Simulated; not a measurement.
# C5H5NO3: results and run times by method

C5H5NO3 (SMILES CC1OC(=O)OC1C#N) has 14 atoms, and is taken here as neutral and with spin multiplicity 1. A run at the CCSD(T)/def2-SVP level (151 basis functions) took 48 s, on 4 threads of an Arm Neoverse V1.

Neighbour distances: C–O 1.18 to 1.43 Å, C–N 1.16 Å, C–C 1.46 to 1.56 Å, C–H 1.10 Å. Single points, computed with an electronic-structure code. Hardware for each run: 4 threads of an Arm Neoverse V1.
- MP2 (def2-TZVPP, 349 functions; 9 frozen orbitals): 11 s; energy −473.14620 hartree, correlation energy −1.66847 hartree
- CCSD(T) (def2-SVP, 151 functions; 9 frozen orbitals): 48 s; energy −472.35880 hartree, correlation energy −1.43580 hartree

No ratio is drawn from the two times, since the runs differ in settings.

Another geometry was used too. Neighbour distances: C–O 1.18 to 1.42 Å, C–N 1.14 Å, C–C 1.45 to 1.56 Å, C–H 1.09 to 1.10 Å. Single point, run with an electronic-structure code. Settings: def2-SVP (151 functions); no search from other starts. r²SCAN-D4 took 2.1 s on 4 threads of an Arm Neoverse V1. Result: energy −473.34627 hartree.

The CCSD(T)/def2-SVP run was launched with `dft run input.yaml --threads 4 --pin off --max-ram 7830MiB --events-out events.jsonl --progress --plain --runs-dir runs`.

Times are wall-clock times, each measured once on a host shared with other jobs, which makes it rough. The times of the program are those of a development build of December 2026. Unless noted, its times include a search for a lower state from other starts. The results hold for the settings shown, and need not be converged.
